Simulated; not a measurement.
# C3H6B2N2: results and run times by method

C3H6B2N2 (SMILES Bc1cn(B)cn1) has 13 atoms, and is taken here as neutral and with spin multiplicity 1. A run at the CCSD(T)/def2-SVP level (128 basis functions) finished in 8.7 s, on 2 threads of an Intel Xeon 6975P-C (Granite Rapids). Every run below took under ten seconds.

Neighbour distances include: C–N 1.29 to 1.41 Å, C–C 1.38 Å, B–N 1.43 Å, B–C 1.53 Å. Single points, run with an electronic-structure code. Hardware for each run: 2 threads of an Intel Xeon 6975P-C (Granite Rapids).

| Method | Basis | Energy (hartree) | Correlation energy (hartree) | Wall time | Notes |
| --- | --- | --- | --- | --- | --- |
| MP2 | def2-TZVPP (301 functions) | −276.52970 | −1.06180 | 6.9 s | 7 frozen orbitals |
| CCSD(T) | def2-SVP (128 functions) | −276.11787 | −0.95627 | 8.7 s | 7 frozen orbitals |

No ratio is drawn from the two times, since the runs differ in settings.

Another geometry was used too. Neighbour distances include: C–N 1.28 to 1.40 Å, C–C 1.37 Å, B–N 1.41 Å, B–C 1.53 Å. Single point, computed with an electronic-structure code. Settings: def2-SVP (128 functions); no search from other starts. r²SCAN-D4 took 1.2 s on 2 threads of an Intel Xeon 6975P-C (Granite Rapids). Result: energy −276.74950 hartree, HOMO–LUMO gap 3.70 eV.

The CCSD(T)/def2-SVP run was launched with `dft run input.yaml --threads 2 --pin off --max-ram 5220MiB --events-out events.jsonl --progress --plain --runs-dir runs`.

Each time is the wall time of a single run on a host shared with other jobs, which makes it rough. The times of the program are those of a development build of December 2026. Unless noted, its times include a search for a lower state from other starts. Results belong to these settings; their convergence is not shown here.
